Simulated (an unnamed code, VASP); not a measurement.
How long does HSE06 take for InGa3N4?

The system is a crystal of composition InGa3N4. A run at the HSE06 level (8 atoms, 4×2×4 k mesh) finished in 74 s in the unnamed code, on one NVIDIA H100 GPU and 2 threads of an AMD EPYC 7R13 (Zen 3).

Cell: 8 atoms, space group Pmm2, edges of 3.256, 6.553 and 4.622 Å, angles of 90°, 12.33 Å³ per atom. Single points with forces and stress, run with the unnamed code. Settings: no spin polarisation.

Method  Basis        k mesh  Gap (eV)  Pressure (GPa)  Largest force (eV/Å)  Wall time  Hardware                                            Notes
PBE     PAW, 420 eV  8×4×6   0.90      5.5             0.063                 16 s       2 threads, AMD EPYC 7R13 (Zen 3)                    also bands on a path
r²SCAN  PAW, 500 eV  6×4×4   1.26      0.0             0.002                 17 s       2 threads, Arm Neoverse V1
HSE06   PAW, 420 eV  4×2×4   2.05      −0.5            0.145                 74 s       1 × NVIDIA H100 + 2 threads, AMD EPYC 7R13 (Zen 3)  also bands on a path and fields on a grid
PBE0    PAW, 420 eV  4×2×4   2.75      −0.7            0.148                 48 s       1 × NVIDIA H100 + 2 threads, AMD EPYC 7R13 (Zen 3)  also bands on a path

No ratio to PBE is drawn for r²SCAN, HSE06 or PBE0, since the runs differ in hardware and settings.

The cell is the same as above. Single points with forces and stress, run with VASP 6.6.1. Settings: no spin polarisation.

Method  Basis                        k mesh  Gap (eV)  Pressure (GPa)  Largest force (eV/Å)  Hardware                                 Notes
PBE     PAW (Ga_d, In_d, N), 600 eV  8×4×6   0.90      5.5             0.054                 1 MPI rank, AMD EPYC (Zen 5)             also fields on a grid
r²SCAN  PAW (Ga_d, In_d, N), 660 eV  8×4×6   1.26      0.8             0.026                 1 MPI rank, Intel Xeon (Emerald Rapids)
PBE0    PAW (Ga_d, In_d, N), 520 eV  4×2×4   2.79      −0.6            0.117                 1 MPI rank, AMD EPYC (Zen 5)

Starting cell: 8 atoms, space group Pmm2, edges of 3.292, 6.621 and 4.674 Å, angles of 90°, 12.74 Å³ per atom. Relaxation of cell and atoms, computed with the unnamed code. Further output: fields on a grid. Settings: plane waves to 500 eV with PAW; an 8×4×6 k mesh; no spin polarisation. r²SCAN took 1.7 min on 2 threads of an AMD EPYC 7R13 (Zen 3). Result: relaxed volume 12.33 Å³/atom, gap 1.26 eV.

The r²SCAN (unnamed code, relaxation) run was launched with:
    dft run input.yaml --threads 2 --pin off --max-ram 20275MiB --backend cpu --events-out ev --progress --plain --runs-dir out

Each time is the wall time of a single run on a shared host, where other jobs can slow it. Other jobs may have used the GPU too. The unnamed code was a development build of December 2026, and later builds may differ in speed. Gaps are read on the k mesh, which can miss the band edges. Results belong to these settings; their convergence is not shown here.
